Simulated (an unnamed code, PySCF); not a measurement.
Timings for PH2O2: PBE, full CI and more

PH2O2 (SMILES O=[PH2][O-]) has 5 atoms, and is taken here with a charge of −1 and with spin multiplicity 3, which need not be its ground state. A run at the full CI/STO-3G level (21 basis functions) took 20 s in the unnamed code, on 1 thread of an Arm Neoverse V1.

Neighbour distances: P–O 1.48 Å, P–H 1.41 Å. Single points, computed with the unnamed code. Settings: STO-3G (21 functions); unrestricted. Each run used 1 thread of an Arm Neoverse V1.

Method   Energy (hartree)  Correlation energy (hartree)  Wall time  Notes
BLYP     −486.32862        –                             10 s
PBE      −486.08780        –                             6.6 s
r²SCAN   −486.34501        –                             29 s
HF       −485.09919        –                             0.66 s
B3LYP    −486.39540        –                             3.6 s
HSE06    −486.12188        –                             4.8 s
ωB97M-V  −486.40831        –                             69 s
B2PLYP   −486.01779        –                             5.1 s      7 frozen orbitals
MP2      −485.17311        −0.07392                      0.89 s     7 frozen orbitals
RPA@PBE  −485.31360        −0.31851                      11 s       7 frozen orbitals
CCSD(T)  −485.20604        −0.10685                      1.3 s      7 frozen orbitals
full CI  −485.21227        –                             20 s       7 frozen orbitals

No ratio to PBE is drawn for the higher levels, because of different settings or searches for a lower state. MP2 gives 69 % of the correlation energy of CCSD(T). The T1 diagnostic reaches 0.060, so coupled cluster is less dependable here than usual.

The geometry is the same as above. Single points, computed with PySCF 2.14.0. Settings: STO-3G (21 functions); unrestricted. Hardware for each run: 1 thread of an Arm Neoverse V1.

Method  Energy (hartree)  Correlation energy (hartree)  Notes
PBE     −486.08780        –
B3LYP   −486.38616        –
B2PLYP  −486.01252        –                             7 frozen orbitals
MP2     −485.15733        −0.14275                      7 frozen orbitals

The highest filled level lies above zero in at least one run, where the extra charge is then held only by the finite basis.

The full CI run was launched with:
    dft run in.yaml --threads 1 --pin off --max-ram 2610MiB --events-out events.jsonl --progress --plain --runs-dir runs

Times are wall-clock times, each measured once on a shared host, where other jobs can slow it. The unnamed code was a development build of December 2026, and later builds may differ in speed. Unless noted, its times include a search for a lower state from other starts. Results belong to these settings; their convergence is not shown here.
